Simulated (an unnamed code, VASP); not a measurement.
# How long does r²SCAN take for Y2RhCu2?

The system is a crystal of composition Y2RhCu2. A run at the r²SCAN level (10 atoms, 3×3×5 k mesh) finished in 10 s in the unnamed code, on 1 thread of an AMD EPYC 9R45 (Zen 5).

Cell: 10 atoms, space group P4/mbm, edges of 7.543, 7.543 and 3.700 Å, angles of 90°, 21.05 Å³ per atom. Single point with forces, stress and fields on a grid, run with VASP 6.6.1. Settings: plane waves to 600 eV with PAW (Cu, Rh_pv, Y_sv); a 3×3×5 k mesh; no spin polarisation; revPBE+U (U = 2 eV on Cu). Result: no gap, pressure −4.3 GPa, largest force 0.891 eV/Å.

The forces show that the atoms are well away from equilibrium.

The cell is the same as above. Single point with forces and stress, computed with the unnamed code. Settings: plane waves to 500 eV with PAW; a 3×3×5 k mesh; no spin polarisation. r²SCAN took 10 s on 1 thread of an AMD EPYC 9R45 (Zen 5). Result: no gap, pressure −7.9 GPa, largest force 0.929 eV/Å.

The forces show that the atoms are well away from equilibrium.

The r²SCAN run was launched with `dft run input.yaml --threads 1 --pin off --max-ram 2560MiB --backend cpu --events-out ev --progress --plain --runs-dir out`.

Each time is the wall time of a single run on a host shared with other jobs, which makes it rough. The unnamed code was a development build of December 2026, and later builds may differ in speed. The results hold for the settings shown, and need not be converged.
